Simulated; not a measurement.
# How long does PBE0 take for C2H8AlNSi?

C2H8AlNSi (SMILES C=NC[SiH2][AlH2]) has 13 atoms, and is taken here as neutral and with spin multiplicity 1. A geometry optimisation at the PBE0-D4/def2-SVP level (118 basis functions) took 34 s, on 2 threads of an AMD EPYC 9R45 (Zen 5).

Neighbour distances at the start include: Al–Si 2.33 Å, Si–C 1.87 Å, C–N 1.25 to 1.43 Å, Si–H 1.41 to 1.54 Å. Geometry optimisations, run with an electronic-structure code. Settings: def2-SVP (118 functions).
- PBE-D4: 33 s on 4 threads of an Arm Neoverse V1; energy −666.94595 hartree, dipole 3.89 D
- PBE0-D4: 34 s on 2 threads of an AMD EPYC 9R45 (Zen 5); energy −667.01484 hartree, dipole 4.14 D

No ratio is drawn from the two times, since the runs differ in hardware and settings.

The PBE0-D4 run was launched with `dft run input.yaml --threads 2 --pin off --max-ram 3072MiB --backend cpu --events-out ev --progress --plain --runs-dir out`.

Each time is the wall time of a single run on a host shared with other jobs, which makes it rough. The times of the program are those of a development build of December 2026. Unless noted, its times include a search for a lower state from other starts. Results belong to these settings; their convergence is not shown here.
